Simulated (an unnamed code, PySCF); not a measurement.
# How long does CCSD(T) take for CH4BFS?

CH4BFS (SMILES BC(F)S) has 8 atoms, and is taken here as neutral and with spin multiplicity 1. A run at the CCSD(T)/ANO-RCC-MB level (28 basis functions) needed 3.6 s in PySCF, on 1 thread of an Arm Neoverse V1.

Neighbour distances include: C–S 1.94 Å, C–F 1.48 Å, B–C 1.65 Å, S–H 1.45 Å. Single point, run with PySCF 2.14.0. Settings: ANO-RCC-MB (28 functions); sfX2C. CCSD(T) (8 frozen orbitals) took 3.6 s on 1 thread of an Arm Neoverse V1. Result: energy −563.03208 hartree, correlation energy −0.16943 hartree.

Neighbour distances at the start include: C–S 1.75 Å, C–F 1.35 Å, B–C 1.53 Å, S–H 1.38 Å. Geometry optimisation, computed with the unnamed code. Settings: def2-SVP (80 functions), PBE-D4. Result: energy −562.75633 hartree, dipole 2.64 D.

The CCSD(T)/ANO-RCC-MB run was launched with `OMP_NUM_THREADS=1 python input.py`.

Each time is the wall time of a single run on a host shared with other jobs, which makes it rough. The unnamed code was a development build of December 2026. Results belong to these settings; their convergence is not shown here.
